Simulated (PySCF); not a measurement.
# C6H8FN: results and run times by method

C6H8FN (SMILES C=C1CN=CCC1F) has 16 atoms, and is taken here as neutral and with spin multiplicity 1. An NMR calculation at the PBE0/pcSseg-1 level (176 basis functions) finished in 18 s in PySCF, on 1 thread of an Arm Neoverse V2.

Neighbour distances: C–F 1.39 Å, C–N 1.26 to 1.44 Å, C–C 1.32 to 1.53 Å, C–H 1.08 to 1.10 Å. NMR calculations, computed with PySCF 2.14.0 (with in-house routines). Settings: pcSseg-1 (176 functions); density fitting. Each run used 1 thread of an Arm Neoverse V2.
- KT3 (continuum solvent, dimethylsulfoxide): 15 s; mean C shielding 85.4 ppm, mean H shielding 26.78 ppm, HOMO–LUMO gap 4.51 eV
- PBE0 (continuum solvent, water): 18 s; mean C shielding 81.0 ppm, mean H shielding 26.62 ppm, HOMO–LUMO gap 6.75 eV

No cost ratio is given, since the runs differ in settings.

Times are wall-clock times, each measured once on a shared host, where other jobs can slow it. Results belong to these settings; their convergence is not shown here.
